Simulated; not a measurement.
# CH5LiSn: results and run times by method

CH5LiSn has 8 atoms, and is taken here as neutral and with spin multiplicity 1. A run at the r²SCAN-D4/def2-SVP level (74 basis functions) needed 4.2 s, on 1 thread of an AMD EPYC (Zen 3).

Neighbour distances: Li–C 1.95 Å, Sn–H 1.83 Å, C–H 1.09 Å. No bond of normal length joins CH3Li and SnH2, which come within 2.55 Å. Single points, computed with an electronic-structure code. Each one ran with 1 thread of an AMD EPYC (Zen 3).

| Method | Basis | Energy (hartree) | Wall time | Notes |
| --- | --- | --- | --- | --- |
| r²SCAN-D4 | def2-SVP (74 functions) | −262.87899 | 4.2 s | no search from other starts; core potential |
| HF | STO-3G (42 functions) | −6010.79885 | 1.2 s |  |

No ratio is drawn from the two times, since the runs differ in settings.

The r²SCAN-D4/def2-SVP run was launched with `dft run input.yaml --threads 1 --pin off --max-ram 2610MiB --events-out events.jsonl --progress --plain --runs-dir runs`.

Each time is the wall time of a single run on a shared host, where other jobs can slow it. The times of the program are those of a development build of December 2026. Unless noted, its times include a search for a lower state from other starts. The results hold for the settings shown, and need not be converged.
